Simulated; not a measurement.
# AlSi2H3Cl: results and run times by method

AlSi2H3Cl (SMILES [Cl][AlH-]1[SiH]=[SiH]1) has 7 atoms, and is taken here with a charge of −1 and with spin multiplicity 1. A run at the CCSD(T)/def2-SVPD level (123 basis functions) took 7.5 s, on 2 threads of an Intel Xeon Platinum 8259CL (Cascade Lake).

Neighbour distances include: Al–Cl 2.23 Å, Si–Si 2.24 Å, Al–Si 2.48 Å, Si–H 1.52 Å. Single points, run with an electronic-structure code. Each one ran with 2 threads of an Intel Xeon Platinum 8259CL (Cascade Lake).

| Method | Basis | Energy (hartree) | Correlation energy (hartree) | HOMO–LUMO gap (eV) | Wall time | Notes |
| --- | --- | --- | --- | --- | --- | --- |
| PBE0 | def2-TZVPD (202 functions) | −1283.02904 | – | 3.18 | 7.2 s | also forces |
| MP2 | def2-TZVPPD (246 functions) | −1281.63448 | −0.52557 | – | 8.1 s | 20 frozen orbitals |
| CCSD(T) | def2-SVPD (123 functions) | −1281.18063 | −0.50110 | – | 7.5 s | 20 frozen orbitals |

No ratio to PBE0/def2-TZVPD is drawn for MP2/def2-TZVPPD or CCSD(T)/def2-SVPD, since the runs differ in settings.

Another geometry was used too. Neighbour distances include: Al–Cl 2.12 Å, Si–Si 2.31 Å, Al–Si 2.42 Å, Si–H 1.54 Å. Single point, computed with an electronic-structure code. Settings: def2-SVPD (123 functions); no search from other starts. r²SCAN-D4 took 2.4 s on 2 threads of an Intel Xeon Platinum 8259CL (Cascade Lake). Result: energy −1282.99183 hartree, HOMO–LUMO gap 1.44 eV.

The CCSD(T)/def2-SVPD run was launched with `dft run input.yaml --threads 2 --pin off --max-ram 4350MiB --events-out events.jsonl --progress --plain --runs-dir runs`.

Times are wall-clock times, each measured once on a host shared with other jobs, which makes it rough. The program was a development build of December 2026, and later builds may differ in speed. Unless noted, its times include a search for a lower state from other starts. The results hold for the settings shown, and need not be converged.
